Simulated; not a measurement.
# CH5BN2Si at 11 levels of theory: results, times and hardware

CH5BN2Si has 10 atoms, and is taken here as neutral and with spin multiplicity 1. A run at the CCSD(T)/def2-TZVPP level (236 basis functions) needed 10 min, on 2 threads of an Arm Neoverse V1.

Neighbour distances include: B–Si 2.01 Å, C–N 1.30 to 1.40 Å, B–N 1.46 to 1.50 Å, B–C 1.72 Å. Single points, computed with an electronic-structure code. Hardware for each run: 2 threads of an Arm Neoverse V1.

| Method | Basis | Energy (hartree) | Correlation energy (hartree) | HOMO–LUMO gap (eV) | Dipole (D) | Wall time | Notes |
| --- | --- | --- | --- | --- | --- | --- | --- |
| LDA | def2-TZVPP (236 functions) | −462.29925 | – | 3.92 | – | 2.0 s |  |
| revPBE-D4 | def2-TZVPP (236 functions) | −464.91961 | – | 4.07 | – | 3.4 s |  |
| B97M-V | def2-TZVPP (236 functions) | −464.92573 | – | 4.64 | – | 16 s |  |
| r²SCAN-D4 | def2-TZVPP (236 functions) | −464.87636 | – | 4.55 | 3.01 | 8.0 s | also forces |
| BHLYP-D4 | def2-TZVPP (236 functions) | −464.90697 | – | 8.57 | – | 4.9 s |  |
| HSE06-D4 | def2-TZVPP (236 functions) | −464.66079 | – | 5.54 | – | 5.5 s |  |
| PBE0-D4 | def2-TZVPP (236 functions) | −464.67734 | – | 6.33 | – | 4.8 s |  |
| B2PLYP | def2-TZVPP (236 functions) | −464.73491 | – | – | – | 9.5 s | 9 frozen orbitals |
| MP2 | cc-pVTZ-DK (224 functions) | −464.91068 | −0.89561 | – | – | 65 s | no frozen orbitals; also forces |
| RPA@PBE | def2-TZVPP (236 functions) | −464.56538 | −1.28741 | – | – | 10 s | 9 frozen orbitals |
| CCSD(T) | def2-TZVPP (236 functions) | −464.18663 | −0.84819 | – | – | 10 min | 9 frozen orbitals |

At the same numerical settings on the same kind of machine, B2PLYP/def2-TZVPP took about 4.8 times as long as LDA/def2-TZVPP, RPA@PBE/def2-TZVPP about 5.0 times and CCSD(T)/def2-TZVPP about 300 times. No ratio to LDA/def2-TZVPP is drawn for r²SCAN-D4/def2-TZVPP or MP2/cc-pVTZ-DK, since the runs differ in settings.

The CCSD(T)/def2-TZVPP run was launched with `dft run in.yaml --threads 2 --pin off --events-out ev --progress --plain --max-ram 4352MiB`.

Each time is the wall time of a single run on a shared host, where other jobs can slow it. The program was a development build of December 2026, and later builds may differ in speed. Unless noted, its times include a search for a lower state from other starts. The results hold for the settings shown, and need not be converged.
